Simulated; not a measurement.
# Timings for SrRh2Ge2: LDA and r²SCAN

The system is a crystal of composition SrRh2Ge2. A run at the r²SCAN level (5 atoms, 10×10×10 k mesh) finished in 1.7 min, on 2 threads of an Intel Xeon at 2.5 GHz (Skylake/Cascade Lake). Every run below took under five minutes.

Cell: 5 atoms, space group I4/mmm, edges of 4.198, 4.198 and 6.180 Å, angles of 109.9°, 109.9° and 90°, 19.11 Å³ per atom. Single points with forces, stress, Bader charges and fields on a grid, computed with an electronic-structure code. Settings: a 10×10×10 k mesh; no spin polarisation. Each run used 2 threads of an Intel Xeon at 2.5 GHz (Skylake/Cascade Lake).

| Method | Basis | Gap (eV) | Pressure (GPa) | Largest force (eV/Å) | Wall time |
| --- | --- | --- | --- | --- | --- |
| LDA | PAW, 420 eV | none | −5.7 | 0.149 | 63 s |
| r²SCAN | PAW, 500 eV | none | −0.2 | 0.004 | 1.7 min |

No ratio is drawn from the two times, since the runs differ in settings.

The r²SCAN run was launched with `dft run input.yaml --threads 2 --pin off --max-ram 4096MiB --backend cpu --events-out ev --progress --plain --runs-dir out`.

Times are wall-clock times, each measured once on a shared host, where other jobs can slow it. The program was a development build of December 2026, and later builds may differ in speed. Results belong to these settings; their convergence is not shown here.
